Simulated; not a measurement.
# Timings for C2H9GaO: HF and r²SCAN

C2H9GaO (SMILES CC[OH+][GaH3-]) has 13 atoms, and is taken here as neutral and with spin multiplicity 1. A run at the r²SCAN-D4/def2-SVP level (119 basis functions) finished in 2.2 s, on 2 threads of an Arm Neoverse V2. Every run below took under ten seconds.

Neighbour distances include: Ga–O 2.08 Å, C–O 1.43 Å, C–C 1.52 Å, Ga–H 1.55 Å. Single points, computed with an electronic-structure code. Each run used 2 threads of an Arm Neoverse V2.
- r²SCAN-D4 (def2-SVP, 119 functions; no search from other starts): 2.2 s; energy −2081.22114 hartree, HOMO–LUMO gap 6.27 eV
- HF (STO-3G, 42 functions): 0.20 s; energy −2054.77504 hartree

No cost ratio is given, since the runs differ in settings.

The r²SCAN-D4/def2-SVP run was launched with `dft run input.yaml --threads 2 --pin off --max-ram 5220MiB --events-out events.jsonl --progress --plain --runs-dir runs`.

Each time is the wall time of a single run on a host shared with other jobs, which makes it rough. The program was a development build of December 2026, and later builds may differ in speed. Unless noted, its times include a search for a lower state from other starts. The results hold for the settings shown, and need not be converged.
